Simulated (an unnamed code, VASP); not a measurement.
WSe2 at 9 levels of theory: results, times and hardware

The system is a crystal of composition WSe2. A run at the G₀W₀@PBE level (3 atoms, 6×6×6 k mesh) took 3.7 min in the unnamed code, on one NVIDIA H100 GPU and 2 threads of an AMD EPYC 7R13 (Zen 3).

Cell: 3 atoms, space group R3m, edges of 6.850 Å, angles of 27.9°, 20.71 Å³ per atom. Single points, computed with the unnamed code. Settings: no spin polarisation.

Method      Basis        k mesh    Gap (eV)  Pressure (GPa)  Largest force (eV/Å)  Wall time  Hardware                                            Notes
PBE         PAW, 420 eV  6×6×6     1.09      3.3             0.279                 1.6 s      4 threads, Arm Neoverse V1                          also forces and stress
r²SCAN      PAW, 500 eV  10×10×10  1.21      1.3             0.039                 28 s       2 threads, Arm Neoverse V1                          also forces, stress and bands on a path
HSE06       PAW, 420 eV  6×6×6     1.57      −0.9            0.248                 5.5 min    2 threads, Arm Neoverse V1                          also forces, stress and bands on a path
PBE0        PAW, 420 eV  6×6×6     2.23      −0.9            0.232                 5.1 min    2 threads, Arm Neoverse V1                          also forces, stress and bands on a path
G₀W₀@HSE06  PAW, 420 eV  6×6×6     1.60      –               –                     2.3 min    1 × NVIDIA H100 + 2 threads, AMD EPYC 7R13 (Zen 3)  340 empty bands; screening to 180 eV; contour deformation
G₀W₀@PBE    PAW, 420 eV  6×6×6     1.42      –               –                     3.7 min    1 × NVIDIA H100 + 2 threads, AMD EPYC 7R13 (Zen 3)  661 empty bands; screening to 260 eV; contour deformation
G₀W₀@PBE0   PAW, 420 eV  6×6×6     1.73      –               –                     3.4 min    1 × NVIDIA H100 + 2 threads, AMD EPYC 7R13 (Zen 3)  340 empty bands; screening to 180 eV; contour deformation

No ratio to PBE is drawn for the higher levels, since the runs differ in hardware and settings. The gap is 0.48 eV wider with HSE06 than with PBE. The 1.60 eV of G₀W₀@HSE06 is a quasiparticle gap; its starting point has 1.57 eV.

The cell is the same as above. Single points, computed with VASP 6.6.1. Settings: a 4×4×4 k mesh; no spin polarisation.

Method    Basis                         Gap (eV)  Pressure (GPa)  Largest force (eV/Å)  Hardware                                           Notes
PBE       PAW (Se, W_sv), 520 eV        1.38      3.3             0.271                 1 MPI rank, Intel Xeon Platinum 8375C (Ice Lake)   also forces and stress
r²SCAN    PAW (Se, W_sv), 520 eV        1.51      1.3             0.046                 1 MPI rank, Intel Xeon Platinum 8375C (Ice Lake)   also forces and stress
HSE06     PAW (Se, W_sv), 450 eV        1.90      −1.5            0.342                 8 MPI ranks, Intel Xeon Platinum 8375C (Ice Lake)  also forces and stress
G₀W₀@PBE  PAW (Se_GW, W_sv_GW), 500 eV  1.76      –               –                     1 MPI rank, AMD EPYC 9R45 (Zen 5)                  246 bands; screening to 140 eV; PRECFOCK = Fast

The gap is 0.13 eV wider with r²SCAN than with PBE. The 1.76 eV of G₀W₀@PBE is a quasiparticle gap; its starting point has 1.38 eV.

Starting cell: 3 atoms, space group R3m, edges of 6.656 Å, angles of 28.6°, 19.86 Å³ per atom. Relaxations of cell and atoms, computed with the unnamed code. Settings: an 8×8×8 k mesh; no spin polarisation. Each one ran with 2 threads of an Arm Neoverse V1.

Method        Basis        Relaxed volume (Å³/atom)  Gap (eV)  Wall time  Notes
PBE-D4        PAW, 420 eV  19.95                     1.07      37 s       also fields on a grid
r²SCAN+rVV10  PAW, 500 eV  20.71                     1.29      1.9 min

No ratio is drawn from the two times, since the runs differ in settings.

The r²SCAN+rVV10 run was launched with:
    dft run input.yaml --threads 2 --pin off --max-ram 2211MiB --backend cpu --events-out ev --progress --plain --runs-dir out

Times are wall-clock times, each measured once on a shared host, where other jobs can slow it. Other jobs may have used the GPU too. The unnamed code was a development build of December 2026, and later builds may differ in speed. Gaps are read on the k mesh, which can miss the band edges. The results hold for the settings shown, and need not be converged.
